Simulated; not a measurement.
C5H5FS at 4 levels of theory: results, times and hardware

C5H5FS (SMILES Cc1sccc1F) has 12 atoms, and is taken here as neutral and with spin multiplicity 1. A run at the CCSD(T)/def2-SVP level (127 basis functions) finished in 25 s, on 2 threads of an Arm Neoverse V2.

Neighbour distances: C–S 1.74 Å, C–F 1.35 Å, C–C 1.38 to 1.49 Å, C–H 1.10 to 1.11 Å. Single points, run with an electronic-structure code. Hardware for each run: 2 threads of an Arm Neoverse V2.

Method   Basis                       Energy (hartree)  Correlation energy (hartree)  HOMO–LUMO gap (eV)  Dipole (D)  Wall time  Notes
PBE0     def2-SVPD (190 functions)   −690.77649        –                             6.01                0.86        7.2 s      also forces
MP2      def2-TZVPP (298 functions)  −690.54505        −1.22753                      –                   –           10 s       11 frozen orbitals
CCSD(T)  def2-SVP (127 functions)    −689.90350        −1.06276                      –                   –           25 s       11 frozen orbitals

No ratio to PBE0/def2-SVPD is drawn for MP2/def2-TZVPP or CCSD(T)/def2-SVP, since the runs differ in settings.

Another geometry was used too. Neighbour distances: C–S 1.72 to 1.73 Å, C–F 1.35 Å, C–C 1.35 to 1.49 Å, C–H 1.07 to 1.09 Å. Single point, computed with an electronic-structure code. Settings: def2-SVP (127 functions); no search from other starts. r²SCAN-D4 took 2.5 s on 2 threads of an Arm Neoverse V2. Result: energy −691.03563 hartree.

The CCSD(T)/def2-SVP run was launched with:
    dft run input.yaml --threads 2 --pin off --max-ram 4350MiB --events-out events.jsonl --progress --plain --runs-dir runs

Times are wall-clock times, each measured once on a shared host, where other jobs can slow it. The program was a development build of December 2026, and later builds may differ in speed. Unless noted, its times include a search for a lower state from other starts. Results belong to these settings; their convergence is not shown here.
